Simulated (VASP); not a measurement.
# Timings for Na27ICl26: PBE and r²SCAN

The system is a supercell of composition Na27ICl26. A run at the r²SCAN level (54 atoms, 2×2×2 k mesh) needed 13 min in VASP, on one NVIDIA H100 GPU and 4 MPI ranks on an AMD EPYC 7R13 (Zen 3).

Cell: 54 atoms, edges of 8.580 Å, angles of 90°, 11.70 Å³ per atom. Single points with forces and stress, computed with VASP 6.6.1. Settings: a 2×2×2 k mesh; no spin polarisation.
- PBE (plane waves to 400 eV with PAW (Cl, I, Na_pv)): 12 min with 1 MPI rank on an Intel Xeon Platinum 8175M (Skylake); gap 3.31 eV, pressure 69.1 GPa, largest force 0.013 eV/Å
- r²SCAN (plane waves to 440 eV with PAW (Cl, I, Na_pv); also field gradients): 13 min on one NVIDIA H100 GPU and 4 MPI ranks on an AMD EPYC 7R13 (Zen 3); gap 3.88 eV, pressure 67.4 GPa, largest force 0.034 eV/Å

No cost ratio is given, since the runs differ in hardware and settings. The time of r²SCAN includes a first step with PBE, which took 5.9 min. A busy host probably lengthened the run of r²SCAN.

Each step of the r²SCAN run was launched with `mpirun -np 4 vasp_std > vasp.out`.

Times are wall-clock times, each measured once on a host shared with other jobs, which makes it rough. Other jobs may have used the GPU too. Gaps lie between the cell's highest filled and lowest empty level on the k mesh. Results belong to these settings; their convergence is not shown here.
